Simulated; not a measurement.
# What PBE and PBE0 cost for CH2AlN

CH2AlN has 5 atoms, and is taken here as neutral and with spin multiplicity 3, which need not be its ground state. A run at the PBE0-D4/def2-TZVP level (111 basis functions) took 1.4 s, on 4 threads of an Arm Neoverse V1. Every run below took under ten seconds.

Neighbour distances: Al–C 1.94 Å, C–N 1.16 Å, Al–H 1.57 Å. Single points, run with an electronic-structure code. Settings: unrestricted; no search from other starts. Each one ran with 4 threads of an Arm Neoverse V1.
- PBE-D4 (def2-TZVP, 111 functions; started from an earlier run): 1.2 s; energy −336.09234 hartree
- r²SCAN-D4 (def2-TZVP, 111 functions; started from an earlier run): 2.6 s; energy −336.25752 hartree
- HSE06 (def2-mTZVPP, 75 functions): 2.4 s; energy −336.07880 hartree
- PBE0-D4 (def2-TZVP, 111 functions): 1.4 s; energy −336.10029 hartree

No ratio to PBE-D4/def2-TZVP is drawn for r²SCAN-D4/def2-TZVP, HSE06/def2-mTZVPP or PBE0-D4/def2-TZVP, because of different settings or a start from an earlier run.

The PBE0-D4/def2-TZVP run was launched with `dft run in.yaml --threads 4 --pin off --events-out ev --progress --plain --max-ram 3916MiB`.

Times are wall-clock times, each measured once on a shared host, where other jobs can slow it. The times of the program are those of a development build of December 2026. Results belong to these settings; their convergence is not shown here.
